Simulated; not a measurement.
# C4H7 at 2 levels of theory: results, times and hardware

C4H7 (SMILES [CH2-]C1CC1) has 11 atoms, and is taken here with a charge of −1 and with spin multiplicity 1. A run at the r²SCAN-D4/def2-SVPD level (136 basis functions) needed 1.9 s, on 2 threads of an Arm Neoverse V2. Every run below took under ten seconds.

Neighbour distances: C–C 1.50 to 1.51 Å, C–H 1.08 to 1.13 Å. Single points, computed with an electronic-structure code. Each one ran with 2 threads of an Arm Neoverse V2.
- r²SCAN-D4 (def2-SVPD, 136 functions; no search from other starts): 1.9 s; energy −156.32732 hartree
- HF (STO-3G, 27 functions): 0.08 s; energy −153.38135 hartree

No ratio is drawn from the two times, since the runs differ in settings.

The r²SCAN-D4/def2-SVPD run was launched with `dft run input.yaml --threads 2 --pin off --max-ram 4350MiB --events-out events.jsonl --progress --plain --runs-dir runs`.

Times are wall-clock times, each measured once on a host shared with other jobs, which makes it rough. The program was a development build of December 2026, and later builds may differ in speed. Unless noted, its times include a search for a lower state from other starts. Results belong to these settings; their convergence is not shown here.
